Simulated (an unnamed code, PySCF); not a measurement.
# Timings for CH7GaN2: BLYP, CCSD(T) and more

CH7GaN2 has 11 atoms, and is taken here as neutral and with spin multiplicity 1. A run at the CCSD(T)/def2-TZVPP level (239 basis functions) finished in 2.5 min in the unnamed code, on 4 threads of an Arm Neoverse V2.

Neighbour distances include: Ga–N 1.92 to 2.16 Å, C–N 1.43 to 1.49 Å, Ga–H 1.57 to 1.58 Å, N–H 1.01 Å. Single points, computed with the unnamed code. Each one ran with 4 threads of an Arm Neoverse V2.

| Method | Basis | Energy (hartree) | Correlation energy (hartree) | HOMO–LUMO gap (eV) | Dipole (D) | Wall time | Notes |
| --- | --- | --- | --- | --- | --- | --- | --- |
| BLYP-D4 | def2-TZVPP (239 functions) | −2076.75286 | – | 3.82 | – | 1.9 s |  |
| revPBE-D4 | def2-TZVPP (239 functions) | −2076.56998 | – | 3.94 | – | 1.8 s |  |
| B97M-V | def2-TZVPP (239 functions) | −2076.35067 | – | 4.44 | – | 8.5 s |  |
| r²SCAN-D4 | def2-TZVPP (239 functions) | −2076.63927 | – | 4.61 | 3.46 | 4.6 s | also forces |
| HSE06-D4 | def2-TZVPP (239 functions) | −2076.30099 | – | 5.27 | – | 3.1 s |  |
| PBE0-D4 | def2-TZVPP (239 functions) | −2076.31055 | – | 6.04 | – | 2.9 s |  |
| ωB97X-V | def2-TZVPP (239 functions) | −2076.51371 | – | 10.29 | – | 7.5 s |  |
| B2PLYP | def2-TZVPP (239 functions) | −2076.24187 | – | – | – | 4.7 s | 12 frozen orbitals |
| MP2 | def2-QZVPP (470 functions) | −2075.32627 | −1.13185 | – | – | 22 s | 12 frozen orbitals |
| RPA@PBE | def2-TZVPP (239 functions) | −2075.43971 | −1.35645 | – | – | 4.9 s | 12 frozen orbitals |
| CCSD(T) | def2-TZVPP (239 functions) | −2075.05054 | −0.90384 | – | – | 2.5 min | 12 frozen orbitals |

On like hardware and at like settings, B2PLYP/def2-TZVPP took about 2.4 times as long as BLYP-D4/def2-TZVPP, RPA@PBE/def2-TZVPP about 2.5 times and CCSD(T)/def2-TZVPP about 76 times. No ratio to BLYP-D4/def2-TZVPP is drawn for r²SCAN-D4/def2-TZVPP or MP2/def2-QZVPP, since the runs differ in settings.

Another geometry was used too. Neighbour distances include: Ga–N 1.87 to 2.22 Å, C–N 1.45 to 1.47 Å, Ga–H 1.55 to 1.56 Å, N–H 1.01 to 1.02 Å. Single point, run with PySCF 2.14.0. Settings: def2-SVP (109 functions), G₀W₀@BP86 on 1 thread of an Intel Xeon Platinum 8488C (Sapphire Rapids). Result: HOMO–LUMO gap 9.39 eV.

The GW gap is that between quasiparticle levels.

The CCSD(T)/def2-TZVPP run was launched with `dft run in.yaml --threads 4 --pin off --events-out ev --progress --plain --max-ram 10444MiB`.

Each time is the wall time of a single run on a host shared with other jobs, which makes it rough. The times of the unnamed code are those of a development build of December 2026. Unless noted, its times include a search for a lower state from other starts. Results belong to these settings; their convergence is not shown here.
